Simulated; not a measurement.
# CaTaO6: results and run times by method

The system is a crystal of composition CaTaO6. A run at the r²SCAN level (8 atoms, 8×8×6 k mesh) took 49 s, on 1 thread of an Intel Xeon at 2.7 GHz.

Starting cell: 8 atoms, space group C2/m, edges of 4.965, 4.965 and 5.836 Å, angles of 114.2°, 114.2° and 71.5°, 14.72 Å³ per atom. Relaxation of cell and atoms, computed with an electronic-structure code. Settings: plane waves to 420 eV with PAW; an 8×8×6 k mesh; no spin polarisation. PBE took 1.8 min on 3 threads of an Intel Xeon at 2.7 GHz. Result: relaxed volume 14.72 Å³/atom, no gap.

The cell is the same as at the start above. Single point with forces and stress, computed with an electronic-structure code. Settings: plane waves to 500 eV with PAW; an 8×8×6 k mesh; no spin polarisation. r²SCAN took 49 s on 1 thread of an Intel Xeon at 2.7 GHz. Result: no gap, pressure −3.7 GPa, largest force 0.468 eV/Å.

The r²SCAN run was launched with `dft run input.yaml --threads 1 --pin off --max-ram 2560MiB --backend cpu --events-out ev --progress --plain --runs-dir out`.

Each time is the wall time of a single run on a host shared with other jobs, which makes it rough. The program was a development build of December 2026, and later builds may differ in speed. The results hold for the settings shown, and need not be converged.
